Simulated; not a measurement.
Timings for C2HBrF2O: LDA, CCSD(T) and more

C2HBrF2O (SMILES O=CC(F)(F)Br) has 7 atoms, and is taken here as neutral and with spin multiplicity 1. A run at the CCSD(T)/def2-TZVPP level (217 basis functions) took 4.1 min, on 4 threads of an Arm Neoverse V1. Every run below took under five minutes.

Neighbour distances include: C–Br 1.95 Å, C–F 1.32 to 1.34 Å, C–O 1.19 Å, C–C 1.53 Å. Single points, computed with an electronic-structure code. Each run used 4 threads of an Arm Neoverse V1.

Method      Basis                        Energy (hartree)  Correlation energy (hartree)  HOMO–LUMO gap (eV)  Dipole (D)  Wall time  Notes
LDA         def2-TZVPP (217 functions)   −2919.96821       –                             3.50                –           1.2 s
revPBE-D4   def2-TZVPP (217 functions)   −2925.69537       –                             3.68                –           2.0 s
B97M-V      def2-TZVPP (217 functions)   −2925.45033       –                             4.45                –           11 s
r²SCAN-D4   def2-TZVPP (217 functions)   −2925.83458       –                             4.15                1.63        5.5 s      also forces
HSE06-D4    def2-TZVPP (217 functions)   −2925.34431       –                             5.56                –           4.4 s
PBE0-D4     def2-TZVPP (217 functions)   −2925.35497       –                             6.35                –           3.8 s
r²SCAN0-D4  def2-TZVPP (217 functions)   −2925.77937       –                             6.68                –           6.0 s
B2PLYP      def2-TZVPP (217 functions)   −2925.40627       –                             –                   –           7.5 s      14 frozen orbitals
MP2         aug-cc-pVTZ (312 functions)  −2923.92884       −1.29904                      –                   –           20 s       14 frozen orbitals
RPA@PBE     def2-TZVPP (217 functions)   −2924.48095       −1.96723                      –                   –           5.5 s      14 frozen orbitals
CCSD(T)     def2-TZVPP (217 functions)   −2923.96478       −1.36911                      –                   –           4.1 min    14 frozen orbitals

At the same numerical settings on the same kind of machine, B2PLYP/def2-TZVPP took about 6.3 times as long as LDA/def2-TZVPP, RPA@PBE/def2-TZVPP about 4.6 times and CCSD(T)/def2-TZVPP about 210 times. No ratio to LDA/def2-TZVPP is drawn for r²SCAN-D4/def2-TZVPP or MP2/aug-cc-pVTZ, since the runs differ in settings.

The CCSD(T)/def2-TZVPP run was launched with:
    dft run in.yaml --threads 4 --pin off --events-out ev --progress --plain --max-ram 10444MiB

Times are wall-clock times, each measured once on a host shared with other jobs, which makes it rough. The program was a development build of December 2026, and later builds may differ in speed. Unless noted, its times include a search for a lower state from other starts. Results belong to these settings; their convergence is not shown here.
